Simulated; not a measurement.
How long does CCSD(T) take for C4H5ClN2S?

C4H5ClN2S (SMILES CCc1nc(Cl)ns1) has 13 atoms, and is taken here as neutral and with spin multiplicity 1. A run at the CCSD(T)/def2-SVP level (145 basis functions) finished in 34 s, on 4 threads of an Arm Neoverse V1. Every run below took under a minute.

Neighbour distances include: C–Cl 1.72 Å, N–S 1.67 Å, C–S 1.75 Å, C–N 1.31 to 1.36 Å. Single points, run with an electronic-structure code. Hardware for each run: 4 threads of an Arm Neoverse V1.

Method   Basis                       Energy (hartree)  Correlation energy (hartree)  Wall time  Notes
MP2      def2-TZVPP (340 functions)  −1121.83221       −1.41364                      11 s       16 frozen orbitals
CCSD(T)  def2-SVP (145 functions)    −1121.04150       −1.22752                      34 s       16 frozen orbitals

No ratio is drawn from the two times, since the runs differ in settings.

Another geometry was used too. Neighbour distances include: C–Cl 1.69 Å, N–S 1.63 Å, C–S 1.75 Å, C–N 1.29 to 1.35 Å. Single point, computed with an electronic-structure code. Settings: def2-SVP (145 functions); no search from other starts. r²SCAN-D4 took 2.1 s on 4 threads of an Arm Neoverse V1. Result: energy −1122.65794 hartree.

The CCSD(T)/def2-SVP run was launched with:
    dft run input.yaml --threads 4 --pin off --max-ram 7830MiB --events-out events.jsonl --progress --plain --runs-dir runs

Times are wall-clock times, each measured once on a shared host, where other jobs can slow it. The program was a development build of December 2026, and later builds may differ in speed. Unless noted, its times include a search for a lower state from other starts. The results hold for the settings shown, and need not be converged.
